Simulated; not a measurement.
# How long does ωB97 take for C2H5OSi?

C2H5OSi has 9 atoms, and is taken here with a charge of +1 and with spin multiplicity 1. A run at the ωB97/cc-pVTZ-DK level (194 basis functions) needed 35 s, on 4 threads of an Arm Neoverse V1.

Neighbour distances include: Si–O 1.66 Å, Si–C 1.85 Å, C–C 1.33 Å, Si–H 1.49 to 1.50 Å. Single points, run with an electronic-structure code. Each run used 4 threads of an Arm Neoverse V1.

| Method | Basis | Energy (hartree) | Wall time | Notes |
| --- | --- | --- | --- | --- |
| B97M-V | x2c-TZVPPall (205 functions) | −444.11143 | 18 s | also forces |
| ωB97 | cc-pVTZ-DK (194 functions) | −444.19152 | 35 s | unrestricted |

No ratio is drawn from the two times, since the runs differ in settings. ⟨S²⟩ of the unrestricted determinant reaches 1.00, against 0.00 for a pure spin state.

The ωB97/cc-pVTZ-DK run was launched with `dft run in.yaml --threads 4 --pin off --events-out ev --progress --plain --max-ram 10444MiB`.

Times are wall-clock times, each measured once on a host shared with other jobs, which makes it rough. The program was a development build of December 2026, and later builds may differ in speed. Unless noted, its times include a search for a lower state from other starts. Results belong to these settings; their convergence is not shown here.
